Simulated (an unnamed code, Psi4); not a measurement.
# CH3KO at 11 levels of theory: results, times and hardware

CH3KO (SMILES C[O][K]) has 6 atoms, and is taken here as neutral and with spin multiplicity 1.

Neighbour distances: K–O 2.23 Å, C–O 1.36 Å, C–H 1.11 Å. Single points, run with the unnamed code. Settings: def2-SVPD (94 functions). Each run used 1 thread of an Arm Neoverse V2.

| Method | Energy (hartree) | Correlation energy (hartree) | HOMO–LUMO gap (eV) | Wall time | Notes |
| --- | --- | --- | --- | --- | --- |
| BLYP | −714.86996 | – | 1.35 | 9.6 s |  |
| SVWN5 | −712.26521 | – | 1.77 | 4.2 s |  |
| r²SCAN | −714.80948 | – | 2.39 | 14 s |  |
| HF | −713.47198 | – | 7.95 | 2.0 s |  |
| B3LYP | −714.92697 | – | 2.92 | 7.5 s |  |
| BHLYP | −714.85196 | – | 5.02 | 7.8 s |  |
| PBE0 | −714.60813 | – | 3.40 | 6.9 s |  |
| MP2 | −713.89036 | −0.41837 | – | 2.4 s | 7 frozen orbitals |
| CCSD(T) | −713.92463 | −0.45264 | – | 19 s | 7 frozen orbitals |

At the same numerical settings on the same kind of machine, r²SCAN took about 3.2 times as long as SVWN5, and PBE0 about 1.6 times. No ratio to SVWN5 is drawn for MP2 or CCSD(T), since the runs differ in settings. MP2 gives 92 % of the correlation energy of CCSD(T).

The geometry is the same as above. Single points, run with Psi4 1.11.

| Method | Basis | Energy (hartree) | Correlation energy (hartree) | HOMO–LUMO gap (eV) | Dipole (D) | Notes |
| --- | --- | --- | --- | --- | --- | --- |
| PBE | 6-31G** (65 functions) | −714.65174 | – | 0.75 | 8.03 | also forces |
| r²SCAN | pcseg-3 (268 functions) | −715.03582 | – | 2.65 | 8.40 | density fitting |
| PBE0 | 6-311G** (93 functions) | −714.78548 | – | 3.03 | 8.11 | also forces |
| MP2 | 6-31G* (56 functions) | −713.90670 | −0.33070 | – | – | 7 frozen orbitals |
| CCSD | 6-31G (41 functions) | −713.76512 | −0.23617 | – | – | 7 frozen orbitals |

No ratio to PBE/6-31G** is drawn for the higher levels, since the runs differ in hardware or settings. A busy host probably lengthened the run of CCSD/6-31G.

The r²SCAN/pcseg-3 run was launched with `psi4 calc.inp calc.out -n 1`.

Times are wall-clock times, each measured once on a host shared with other jobs, which makes it rough. The times of the unnamed code are those of a development build of December 2026. Unless noted, its times include a search for a lower state from other starts. Results belong to these settings; their convergence is not shown here.
